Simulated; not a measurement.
# HfHCl at 13 levels of theory: results, times and hardware

HfHCl has 3 atoms, and is taken here as neutral and with spin multiplicity 5, which need not be its ground state. A run at the CCSD(T)/def2-QZVPP level (181 basis functions) needed 63 s, on one NVIDIA H100 GPU and 2 threads of an AMD EPYC 7R13 (Zen 3). Every run below took under five minutes.

Neighbour distances: Hf–Cl 2.38 Å, Hf–H 1.92 Å. Single points, run with an electronic-structure code. Settings: unrestricted; core potential.

| Method | Basis | Energy (hartree) | Correlation energy (hartree) | Wall time | Hardware | Notes |
| --- | --- | --- | --- | --- | --- | --- |
| BLYP | def2-QZVPP (181 functions) | −508.64623 | – | 31 s | 1 × NVIDIA H100 + 2 threads, AMD EPYC 7R13 (Zen 3) |  |
| PBE | def2-QZVPP (181 functions) | −508.50256 | – | 38 s | 1 × NVIDIA H100 + 2 threads, AMD EPYC 7R13 (Zen 3) |  |
| B97M-V | def2-QZVPP (181 functions) | −508.55219 | – | 39 s | 1 × NVIDIA H100 + 2 threads, AMD EPYC 7R13 (Zen 3) |  |
| r²SCAN | def2-QZVPP (181 functions) | −508.67108 | – | 24 s | 1 × NVIDIA H100 + 2 threads, AMD EPYC 7R13 (Zen 3) |  |
| HF | def2-QZVPP (181 functions) | −507.47346 | – | 39 s | 1 thread, AMD EPYC 7R13 (Zen 3) |  |
| B3LYP | def2-QZVPP (181 functions) | −508.70145 | – | 11 s | 1 × NVIDIA H100 + 2 threads, AMD EPYC 7R13 (Zen 3) |  |
| PBE0 | def2-QZVPP (181 functions) | −508.50735 | – | 5.5 s | 1 × NVIDIA H100 + 2 threads, AMD EPYC 7R13 (Zen 3) |  |
| ωB97M-V | def2-QZVPP (181 functions) | −508.54885 | – | 18 s | 1 × NVIDIA H100 + 2 threads, AMD EPYC 7R13 (Zen 3) |  |
| B2PLYP | def2-QZVPP (181 functions) | −508.36810 | – | 11 s | 1 × NVIDIA H100 + 2 threads, AMD EPYC 7R13 (Zen 3) | 9 frozen orbitals |
| MP2 | def2-mTZVP (61 functions) | −507.59307 | −0.16717 | 11 s | 1 thread, Arm Neoverse V1 | 9 frozen orbitals |
| RPA@PBE | def2-SVP (55 functions) | −507.58905 | −0.34920 | 33 s | 1 thread, Arm Neoverse V1 | 9 frozen orbitals |
| CCSD(T) | def2-QZVPP (181 functions) | −507.76914 | −0.29568 | 63 s | 1 × NVIDIA H100 + 2 threads, AMD EPYC 7R13 (Zen 3) | 9 frozen orbitals |
| CCSDT(Q) | def2-SVP (55 functions) | −507.47546 | −0.19459 | 2.7 min | 1 thread, Arm Neoverse V1 | 9 frozen orbitals |

No ratio to PBE/def2-QZVPP is drawn for the higher levels, because of different hardware or settings or searches for a lower state.

The CCSD(T)/def2-QZVPP run was launched with `dft run in.yaml --threads 2 --pin off --events-out ev --progress --plain --max-ram 24576MiB --backend cuda --devices 0, --max-vram 18GiB`.

Each time is the wall time of a single run on a shared host, where other jobs can slow it. Other jobs may have used the GPU too. The times of the program are those of a development build of December 2026. Unless noted, its times include a search for a lower state from other starts. Results belong to these settings; their convergence is not shown here.
